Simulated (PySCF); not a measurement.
# Timings for C5H9ClO: B97-D and PBE0

C5H9ClO (SMILES CC1(CCl)CCO1) has 16 atoms, and is taken here as neutral and with spin multiplicity 1. A TDDFT calculation at the PBE0/def2-SVPD level (222 basis functions) finished in 38 s in PySCF, on 1 thread of an Arm Neoverse V1.

Neighbour distances: C–Cl 1.78 Å, C–O 1.43 to 1.44 Å, C–C 1.52 to 1.54 Å, C–H 1.09 Å. TDDFT calculations with polarisability, computed with PySCF 2.14.0 (with in-house routines). Settings: density fitting. Hardware for each run: 1 thread of an Arm Neoverse V1.

| Method | Basis | Lowest singlet excitation (eV) | HOMO–LUMO gap (eV) | Wall time | Notes |
| --- | --- | --- | --- | --- | --- |
| B97-D | cc-pVDZ (147 functions) | 5.88 | 5.73 | 28 s | 6 singlets and 5 triplets |
| PBE0 | def2-SVPD (222 functions) | 6.67 | 7.96 | 38 s | 6 singlets and 2 triplets |

No cost ratio is given, since the runs differ in settings.

Each time is the wall time of a single run on a host shared with other jobs, which makes it rough. Results belong to these settings; their convergence is not shown here.
